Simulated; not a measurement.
How long does PBE0 take for As3Te2?

As3Te2 has 5 atoms, and is taken here with a charge of +1 and with spin multiplicity 3, which need not be its ground state. A run at the PBE0-D4/def2-TZVP level (244 basis functions) finished in 33 s, on 4 threads of an Arm Neoverse V1.

Neighbour distances: As–Te 2.57 to 2.69 Å, As–As 2.49 to 2.50 Å. Single points, run with an electronic-structure code. Settings: def2-TZVP (244 functions); unrestricted; no search from other starts; core potential. Hardware for each run: 4 threads of an Arm Neoverse V1.

Method     Energy (hartree)  Wall time  Notes
PBE-D4     −7242.53606       13 s       started from an earlier run
r²SCAN-D4  −7243.70566       29 s       started from an earlier run
PBE0-D4    −7242.73805       33 s

No ratio to PBE-D4 is drawn for r²SCAN-D4 or PBE0-D4, because of different settings or a start from an earlier run.

The PBE0-D4 run was launched with:
    dft run in.yaml --threads 4 --pin off --events-out ev --progress --plain --max-ram 4787MiB

Times are wall-clock times, each measured once on a shared host, where other jobs can slow it. The times of the program are those of a development build of December 2026. Results belong to these settings; their convergence is not shown here.
